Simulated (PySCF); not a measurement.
# Timings for C2H8SSn: PBE, PBE0 and more

C2H8SSn (SMILES C[S][SnH2][CH3]) has 12 atoms, and is taken here as neutral and with spin multiplicity 1. A run at the PBE0/def2-SVP level (112 basis functions) needed 60 s in PySCF, on 1 thread of an Arm Neoverse V2. Every run below took under five minutes.

Neighbour distances include: Sn–S 2.40 Å, Sn–C 2.14 Å, C–S 1.82 Å, Sn–H 1.71 Å. Single points, run with PySCF 2.14.0. Hardware for each run: 1 thread of an Arm Neoverse V2.

| Method | Basis | Energy (hartree) | HOMO–LUMO gap (eV) | Dipole (D) | Wall time | Notes |
| --- | --- | --- | --- | --- | --- | --- |
| BLYP | def2-TZVP (197 functions) | −693.44934 | 4.35 | 1.93 | 2.8 min | core potential; also forces |
| PBE | def2-TZVP (197 functions) | −693.26863 | 4.44 | 1.98 | 2.8 min | core potential; also forces |
| HF | def2-TZVP (197 functions) | −691.32313 | 11.88 | 2.17 | 72 s | core potential; also forces |
| PBE0 | def2-SVP (112 functions) | −693.09362 | 6.69 | 2.10 | 60 s | core potential; also forces |
| B2PLYP | 3-21G (78 functions) | −6474.65270 | – | – | 24 s | 25 frozen orbitals |

No ratio to PBE/def2-TZVP is drawn for PBE0/def2-SVP or B2PLYP/3-21G, since the runs differ in settings.

The PBE0/def2-SVP run was launched with `OMP_NUM_THREADS=1 python run.py`.

Each time is the wall time of a single run on a host shared with other jobs, which makes it rough. Results belong to these settings; their convergence is not shown here.
